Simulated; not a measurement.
# How long does CCSD(T) take for K4O2?

K4O2 has 6 atoms, and is taken here as neutral and with spin multiplicity 1. A run at the CCSD(T)/def2-SVP level (124 basis functions) needed 26 s, on 4 threads of an AMD EPYC 7B13 (Zen 3), building on an earlier run.

Neighbour distances: K–K 4.07 to 4.87 Å, K–O 2.35 to 2.48 Å, O–O 1.50 Å. Single points, computed with an electronic-structure code. Settings: no search from other starts; started from an earlier run. Each run used 4 threads of an AMD EPYC 7B13 (Zen 3).

| Method | Basis | Energy (hartree) | Correlation energy (hartree) | HOMO–LUMO gap (eV) | Dipole (D) | Wall time | Notes |
| --- | --- | --- | --- | --- | --- | --- | --- |
| PBE-D4 | def2-TZVP (194 functions) | −2549.18921 | – | 0.67 | 0.75 | 3.9 s | also forces |
| r²SCAN-D4 | def2-TZVP (194 functions) | −2549.98030 | – | 0.95 | – | 7.0 s |  |
| BHLYP-D4 | def2-TZVP (194 functions) | −2550.15507 | – | 2.30 | – | 6.0 s |  |
| LC-ωPBE | def2-TZVP (194 functions) | −2549.51393 | – | 3.77 | – | 4.4 s |  |
| PBE0-D4 | def2-TZVP (194 functions) | −2549.35680 | – | 1.67 | – | 6.0 s |  |
| CCSD(T) | def2-SVP (124 functions) | −2546.52033 | −0.65191 | – | – | 26 s | 22 frozen orbitals |

No ratio to PBE-D4/def2-TZVP is drawn for the higher levels, since the runs differ in settings.

The CCSD(T)/def2-SVP run was launched with `dft run in.yaml --threads 4 --pin off --events-out ev --progress --plain --max-ram 3916MiB`.

Times are wall-clock times, each measured once on a shared host, where other jobs can slow it. The times of the program are those of a development build of December 2026. Results belong to these settings; their convergence is not shown here.
